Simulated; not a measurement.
# What r²SCAN and CCSD(T) cost for C2H6MgO

C2H6MgO has 10 atoms, and is taken here as neutral and with spin multiplicity 1. A run at the CCSD(T)/def2-SVP level (90 basis functions) took 5.7 s, on 2 threads of an Arm Neoverse V1.

Neighbour distances include: Mg–O 1.78 Å, C–O 1.38 Å, C–C 1.52 Å, Mg–H 1.69 Å. Single points, computed with an electronic-structure code. Hardware for each run: 2 threads of an Arm Neoverse V1.
- MP2 (def2-TZVPP, 209 functions; 4 frozen orbitals): 3.0 s; energy −354.57606 hartree, correlation energy −0.79704 hartree
- CCSD(T) (def2-SVP, 90 functions; 4 frozen orbitals): 5.7 s; energy −354.10330 hartree, correlation energy −0.57030 hartree

No ratio is drawn from the two times, since the runs differ in settings.

Another geometry was used too. Neighbour distances include: Mg–O 1.69 Å, C–O 1.38 Å, C–C 1.53 Å, Mg–H 1.53 Å. Single point, run with an electronic-structure code. Settings: def2-SVP (90 functions); no search from other starts. r²SCAN-D4 took 1.6 s on 2 threads of an Arm Neoverse V1. Result: energy −354.82749 hartree, HOMO–LUMO gap 5.59 eV.

The CCSD(T)/def2-SVP run was launched with `dft run input.yaml --threads 2 --pin off --max-ram 5220MiB --events-out events.jsonl --progress --plain --runs-dir runs`.

Times are wall-clock times, each measured once on a host shared with other jobs, which makes it rough. The times of the program are those of a development build of December 2026. Unless noted, its times include a search for a lower state from other starts. The results hold for the settings shown, and need not be converged.
